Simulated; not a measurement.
# What RPBE and r²SCANh cost for C2H4F2N2

C2H4F2N2 has 10 atoms, and is taken here with a charge of −1 and with spin multiplicity 2. A run at the r²SCANh-D3(BJ)/def2-mTZVPP level (154 basis functions) took 12 s, on 4 threads of an Arm Neoverse V2. Every run below took under a minute.

Neighbour distances: C–F 1.35 to 1.38 Å, C–N 1.25 to 1.42 Å, N–H 1.00 to 1.01 Å, C–H 1.10 Å. Single points with forces, computed with an electronic-structure code. Settings: unrestricted. Each run used 4 threads of an Arm Neoverse V2.
- RPBE-D3(BJ)-ATM (def2-TZVPP, 242 functions): 23 s; energy −387.90411 hartree
- r²SCANh-D3(BJ) (def2-mTZVPP, 154 functions; density fitting): 12 s; energy −387.64214 hartree

No cost ratio is given, since the runs differ in settings.

The r²SCANh-D3(BJ)/def2-mTZVPP run was launched with `dft run in.yaml --threads 4 --pin off --events-out ev --progress --plain --max-ram 10444MiB`.

Each time is the wall time of a single run on a host shared with other jobs, which makes it rough. The times of the program are those of a development build of December 2026. Unless noted, its times include a search for a lower state from other starts. The results hold for the settings shown, and need not be converged.
